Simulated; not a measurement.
# What r²SCANh and PBE0 cost for C2H5FO

C2H5FO has 9 atoms, and is taken here with a charge of +1 and with spin multiplicity 2. A run at the PBE0/def2-TZVPD level (199 basis functions) finished in 7.5 s, on 2 threads of an Arm Neoverse V2. Every run below took under a minute.

Neighbour distances include: C–F 1.38 Å, C–O 1.37 Å, C–C 1.50 Å, O–H 0.96 Å. Single point, run with an electronic-structure code. Settings: def2-TZVPD (199 functions); unrestricted. PBE0 took 7.5 s on 2 threads of an Arm Neoverse V2. Result: energy −253.71113 hartree.

Another geometry was used too. Neighbour distances include: C–F 1.39 Å, C–O 1.38 Å, C–C 1.50 Å, O–H 0.96 Å. Single point, computed with an electronic-structure code. Settings: cc-pVTZ-DK (190 functions); unrestricted; no search from other starts. r²SCANh-D4 took 12 s on 2 threads of an Intel Xeon at 2.5 GHz. Result: energy −254.00672 hartree.

The PBE0/def2-TZVPD run was launched with `dft run input.yaml --threads 2 --pin off --max-ram 5220MiB --events-out events.jsonl --progress --plain --runs-dir runs`.

Each time is the wall time of a single run on a shared host, where other jobs can slow it. The times of the program are those of a development build of December 2026. Unless noted, its times include a search for a lower state from other starts. The results hold for the settings shown, and need not be converged.
